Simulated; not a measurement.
# What PBE and PBE0 cost for SiHOBrCl2

SiHOBrCl2 has 6 atoms, and is taken here as neutral and with spin multiplicity 1. A run at the PBE0-D4/def2-SVP level (105 basis functions) needed 26 s, on 8 threads of an Arm Neoverse V1. Every run below took under a minute.

Neighbour distances at the start: Si–Br 2.29 Å, Si–Cl 2.05 Å, Si–O 1.65 Å, O–H 0.97 Å. Geometry optimisation, run with an electronic-structure code. Settings: def2-SVP (105 functions). PBE-D4 took 50 s on 2 threads of an Arm Neoverse N1. Result: energy −3858.33765 hartree, dipole 1.74 D.

Another geometry was used too. Neighbour distances: Si–Cl 2.01 Å, Si–O 1.58 Å, Br–H 1.76 Å. No bond of normal length joins SiOCl2 and HBr, which come within 1.22 Å. The geometry need not be a minimum. Single point with forces, computed with an electronic-structure code. Settings: def2-SVP (105 functions); no search from other starts. PBE0-D4 took 26 s on 8 threads of an Arm Neoverse V1. Result: energy −3858.42743 hartree.

The PBE0-D4 run was launched with `dft run in.yaml --threads 8 --pin off --events-out ev --progress --plain --max-ram 19148MiB`.

Times are wall-clock times, each measured once on a host shared with other jobs, which makes it rough. The times of the program are those of a development build of December 2026. Unless noted, its times include a search for a lower state from other starts. The results hold for the settings shown, and need not be converged.
